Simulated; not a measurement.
# C2H7NZn at 3 levels of theory: results, times and hardware

C2H7NZn has 11 atoms, and is taken here with a charge of +1 and with spin multiplicity 2. A run at the B2PLYP/aug-pcseg-2 level (380 basis functions) needed 3.1 min, on 4 threads of an Arm Neoverse V1. Every run below took under five minutes.

Neighbour distances include: Zn–N 1.82 Å, Zn–C 1.94 Å, C–C 1.53 Å, N–H 1.01 Å. Single points, computed with an electronic-structure code. Settings: unrestricted. Each one ran with 4 threads of an Arm Neoverse V1.
- B97M-V (pcseg-2, 244 functions): 33 s; energy −1913.96472 hartree
- B2PLYP (aug-pcseg-2, 380 functions; 8 frozen orbitals): 3.1 min; energy −1913.99631 hartree

No cost ratio is given, since the runs differ in settings.

Another geometry was used too. Neighbour distances include: Zn–N 1.82 Å, Zn–C 1.95 Å, C–C 1.53 Å, N–H 1.02 Å. Single point, run with an electronic-structure code. Settings: def2-TZVPD (225 functions); unrestricted. PBE0 took 16 s on 2 threads of an Arm Neoverse V1. Result: energy −1913.89334 hartree.

The B2PLYP/aug-pcseg-2 run was launched with `dft run in.yaml --threads 4 --pin off --events-out ev --progress --plain --max-ram 10444MiB`.

Each time is the wall time of a single run on a host shared with other jobs, which makes it rough. The program was a development build of December 2026, and later builds may differ in speed. Unless noted, its times include a search for a lower state from other starts. Results belong to these settings; their convergence is not shown here.
